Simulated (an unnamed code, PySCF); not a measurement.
# The cost of calculations on C3H7B2F3

C3H7B2F3 (SMILES BBCCC(F)(F)F) has 15 atoms, and is taken here as neutral and with spin multiplicity 1. An NMR calculation at the PBE0/pcSseg-1 level (171 basis functions) finished in PySCF, on 1 thread of an Arm Neoverse N1.

Neighbour distances include: C–F 1.34 to 1.35 Å, C–C 1.51 to 1.53 Å, B–C 1.59 Å, B–B 1.62 Å. Single points, computed with the unnamed code. Hardware for each run: 4 threads of an Arm Neoverse V1.
- r²SCAN-D4 (def2-SVP, 147 functions; no search from other starts): 1.9 s; energy −467.13602 hartree
- HF (STO-3G, 47 functions): 0.20 s; energy −459.14190 hartree

No ratio is drawn from the two times, since the runs differ in settings.

Neighbour distances include: C–F 1.34 to 1.35 Å, C–C 1.51 to 1.53 Å, B–C 1.59 Å, B–B 1.62 Å. NMR calculation with field gradients and fields on a grid, run with PySCF 2.14.0 (with in-house routines). Settings: pcSseg-1 (171 functions); density fitting; PBE0. Result: mean C shielding 121.0 ppm, mean H shielding 26.20 ppm, HOMO–LUMO gap 6.75 eV.

The r²SCAN-D4/def2-SVP run was launched with `dft run input.yaml --threads 4 --pin off --max-ram 7830MiB --events-out events.jsonl --progress --plain --runs-dir runs`.

Each time is the wall time of a single run on a shared host, where other jobs can slow it. The unnamed code was a development build of December 2026, and later builds may differ in speed. Unless noted, its times include a search for a lower state from other starts. Results belong to these settings; their convergence is not shown here.
